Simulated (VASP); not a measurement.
# Timings for OI: PBE and r²SCAN

The system is a crystal of composition OI. A run at the r²SCAN level (2 atoms, 11×11×11 k mesh) took 1.7 min in VASP, with 1 MPI rank on an Intel Xeon Platinum 8488C (Sapphire Rapids).

Cell: 2 atoms, space group Fm-3m, edges of 3.749 Å, angles of 60°, 18.62 Å³ per atom. Single points, run with VASP 6.6.1. Settings: plane waves to 520 eV with PAW (I, O); no spin polarisation.

| Method | k mesh | Gap (eV) | Pressure (GPa) | Wall time | Hardware | Notes |
| --- | --- | --- | --- | --- | --- | --- |
| PBE | 35×35×35 | none | 1.4 | 11 min | 1 MPI rank, virtual AMD Turin |  |
| r²SCAN | 11×11×11 | none | 0.4 | 1.7 min | 1 MPI rank, Intel Xeon Platinum 8488C (Sapphire Rapids) | also fields on a grid |

No ratio is drawn from the two times, since the runs differ in hardware and settings. The time of r²SCAN includes a first step with PBE, which took 18 s. A busy host probably lengthened the run of PBE.

Each step of the r²SCAN run was launched with `mpirun -np 1 vasp_std > vasp.out`.

Each time is the wall time of a single run on a host shared with other jobs, which makes it rough. Results belong to these settings; their convergence is not shown here.
